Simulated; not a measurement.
What PBE and r²SCAN cost for CuTlO2

The system is a crystal of composition CuTlO2. A run at the r²SCAN level (8 atoms, 8×4×6 k mesh) took 41 s, on 2 threads of an Arm Neoverse V2.

Cell: 8 atoms, space group Pmn2_1, edges of 3.580, 6.408 and 4.863 Å, angles of 90°, 13.94 Å³ per atom. Single points with forces, stress and bands on a path, computed with an electronic-structure code. Settings: an 8×4×6 k mesh; no spin polarisation. Each run used 2 threads of an Arm Neoverse V2.

Method  Basis        Gap (eV)  Pressure (GPa)  Largest force (eV/Å)  Wall time
PBE     PAW, 420 eV  none      5.1             0.096                 18 s
r²SCAN  PAW, 500 eV  none      0.0             0.013                 41 s

No cost ratio is given, since the runs differ in settings.

Starting cell: 8 atoms, space group Pmn2_1, edges of 3.560, 6.447 and 4.833 Å, angles of 90°, 13.86 Å³ per atom. Relaxation of cell and atoms, computed with an electronic-structure code. Settings: plane waves to 500 eV with PAW; a 6×4×6 k mesh; no spin polarisation. r²SCAN+rVV10 took 5.2 min on 4 threads of an Intel Xeon at 2.5 GHz (Skylake/Cascade Lake). Result: relaxed volume 13.72 Å³/atom, no gap.

The r²SCAN run was launched with:
    dft run input.yaml --threads 2 --pin off --max-ram 3686MiB --backend cpu --events-out ev --progress --plain --runs-dir out

Each time is the wall time of a single run on a shared host, where other jobs can slow it. The times of the program are those of a development build of December 2026. Results belong to these settings; their convergence is not shown here.
